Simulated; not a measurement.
# HoCl6: results and run times by method

HoCl6 has 7 atoms, and is taken here with a charge of −3 and with spin multiplicity 5, which need not be its ground state. A run at the MP2/def2-TZVP level (315 basis functions) finished in 2.3 min, on 4 threads of an Arm Neoverse V2, building on an earlier run.

Neighbour distances: Ho–Cl 2.70 Å. Single points, computed with an electronic-structure code. Settings: def2-TZVP (315 functions); unrestricted; no search from other starts; core potential; started from an earlier run. Each run used 4 threads of an Arm Neoverse V2.
- PBE-D4: 2.5 min; energy −3708.98423 hartree
- r²SCAN-D4 (also forces): 7.3 min; energy −3709.56095 hartree
- B3LYP-D4: 5.2 min; energy −3710.16022 hartree
- LC-ωPBE: 97 s; energy −3709.36597 hartree
- PBE0-D4 (also forces): 16 min; energy −3709.01756 hartree
- MP2 (34 frozen orbitals): 2.3 min; energy −3705.31808 hartree, correlation energy −2.28857 hartree

No ratio to PBE-D4 is drawn for the higher levels, because of different settings or a start from an earlier run. The highest filled level lies above zero in at least one run, where the extra charge is then held only by the finite basis.

The MP2 run was launched with `dft run in.yaml --threads 4 --pin off --events-out ev --progress --plain --max-ram 6963MiB`.

Each time is the wall time of a single run on a host shared with other jobs, which makes it rough. The program was a development build of December 2026, and later builds may differ in speed. Results belong to these settings; their convergence is not shown here.
